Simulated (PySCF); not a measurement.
# CH4F2GeO: results and run times by method

CH4F2GeO (SMILES [CH3][Ge]([OH])([F])[F]) has 9 atoms, and is taken here as neutral and with spin multiplicity 1. A run at the MP2/aug-pc-1 level (164 basis functions) finished in 14 s in PySCF, on 1 thread of an Arm Neoverse V2. Every run below took under five minutes.

Neighbour distances include: Ge–F 1.73 Å, Ge–O 1.75 Å, Ge–C 1.91 Å, O–H 0.96 Å. Single points, run with PySCF 2.14.0.
- HF (def2-SVP, 108 functions; also forces): 22 s on 1 thread of an Intel Xeon at 2.7 GHz; energy −2388.91176 hartree, HOMO–LUMO gap 17.56 eV, dipole 2.03 D
- B3LYP (6-31G*, 103 functions; Cartesian functions; also forces): 81 s on 1 thread of an Intel Xeon at 2.7 GHz; energy −2392.29339 hartree, HOMO–LUMO gap 9.09 eV, dipole 1.75 D
- PBE0 (def2-SVP, 108 functions; also forces): 74 s on 1 thread of an Intel Xeon at 2.7 GHz; energy −2391.45690 hartree, HOMO–LUMO gap 9.93 eV, dipole 1.88 D
- MP2 (def2-SVP, 108 functions; 13 frozen orbitals; also forces): 42 s on 1 thread of an Intel Xeon at 2.7 GHz; energy −2389.84120 hartree, correlation energy −0.92943 hartree
- MP2 (aug-pc-1, 164 functions; 13 frozen orbitals): 14 s on 1 thread of an Arm Neoverse V2; energy −2390.09832 hartree, correlation energy −0.84924 hartree

With matching settings and hardware, MP2/def2-SVP took about 0.57 times as long as PBE0/def2-SVP. A ratio under one can come from fewer iterations or a quieter host. No ratio to PBE0/def2-SVP is drawn for MP2/aug-pc-1, since the runs differ in hardware and settings.

The MP2/aug-pc-1 run was launched with `OMP_NUM_THREADS=1 python calc.py`.

Each time is the wall time of a single run on a host shared with other jobs, which makes it rough. Results belong to these settings; their convergence is not shown here.
